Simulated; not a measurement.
# C12H10I2 at 2 levels of theory: results, times and hardware

C12H10I2 has 24 atoms, and is taken here with a charge of −1 and with spin multiplicity 2. A run at the PBE0-D4/def2-SVP level (270 basis functions) needed 27 s, on 4 threads of an Arm Neoverse V1, building on an earlier run. Every run below took under a minute.

Neighbour distances: C–I 2.34 Å, C–C 1.40 to 1.41 Å, C–H 1.10 to 1.11 Å. No bond of normal length joins I and C12H10I, which come within 2.79 Å. Single points, computed with an electronic-structure code. Settings: def2-SVP (270 functions); unrestricted; no search from other starts; core potential; started from an earlier run. Hardware for each run: 4 threads of an Arm Neoverse V1.

| Method | Energy (hartree) | Wall time |
| --- | --- | --- |
| PBE-D4 | −1057.78902 | 13 s |
| PBE0-D4 | −1057.87245 | 27 s |

No ratio is drawn from the two times, because of a start from an earlier run.

The PBE0-D4 run was launched with `dft run in.yaml --threads 4 --pin off --events-out ev --progress --plain --max-ram 6963MiB`.

Times are wall-clock times, each measured once on a shared host, where other jobs can slow it. The program was a development build of December 2026, and later builds may differ in speed. Results belong to these settings; their convergence is not shown here.
